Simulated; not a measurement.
# The cost of calculations on K2IBr

The system is a periodic cell of composition K2IBr. A run at the HSE06 level (64 atoms, 1×1×1 k mesh) needed 46 s, on one NVIDIA GB300 GPU and 8 threads of an Arm Neoverse V2. Every run below took under a minute.

Cell: 64 atoms, space group P1, edges of 13.576 Å, angles of 90°, 39.10 Å³ per atom. Single points with forces, populations and analysis of states, computed with an electronic-structure code. Settings: a 1×1×1 k mesh; no spin polarisation. Each run used one NVIDIA GB300 GPU and 8 threads of an Arm Neoverse V2.

| Method | Basis | Gap (eV) | Largest force (eV/Å) | Wall time |
| --- | --- | --- | --- | --- |
| r²SCAN | PAW, 500 eV | 4.61 | 0.025 | 8.1 s |
| HSE06 | PAW, 420 eV | 5.02 | 0.019 | 46 s |

No cost ratio is given, since the runs differ in settings.

The HSE06 run was launched with `dft run in.yaml --threads 8 --pin off --max-ram 118750MiB --runs-dir r --events-out ev --progress --plain --backend cuda --devices 0,`.

Each time is the wall time of a single run on a shared host, where other jobs can slow it. Other jobs may have used the GPU too. The times of the program are those of a development build of December 2026. Gaps are read on the k mesh, which can miss the band edges. The results hold for the settings shown, and need not be converged.
